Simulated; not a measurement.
# Timings for CH2AlCuGe: HF and r²SCAN

CH2AlCuGe has 6 atoms, and is taken here as neutral and with spin multiplicity 1. A run at the r²SCAN-D4/def2-SVP level (105 basis functions) finished in 2.5 s, on 2 threads of an Arm Neoverse V2. Every run below took under ten seconds.

Neighbour distances include: Cu–Ge 2.61 Å, Cu–Al 2.55 Å, Ge–C 1.80 Å, Cu–C 1.97 Å. Single points, run with an electronic-structure code. Hardware for each run: 2 threads of an Arm Neoverse V2.
- r²SCAN-D4 (def2-SVP, 105 functions; no search from other starts): 2.5 s; energy −3998.54136 hartree
- HF (STO-3G, 52 functions): 3.3 s; energy −3949.55098 hartree

No ratio is drawn from the two times, since the runs differ in settings.

The r²SCAN-D4/def2-SVP run was launched with `dft run input.yaml --threads 2 --pin off --max-ram 4350MiB --events-out events.jsonl --progress --plain --runs-dir runs`.

Each time is the wall time of a single run on a shared host, where other jobs can slow it. The times of the program are those of a development build of December 2026. Unless noted, its times include a search for a lower state from other starts. Results belong to these settings; their convergence is not shown here.
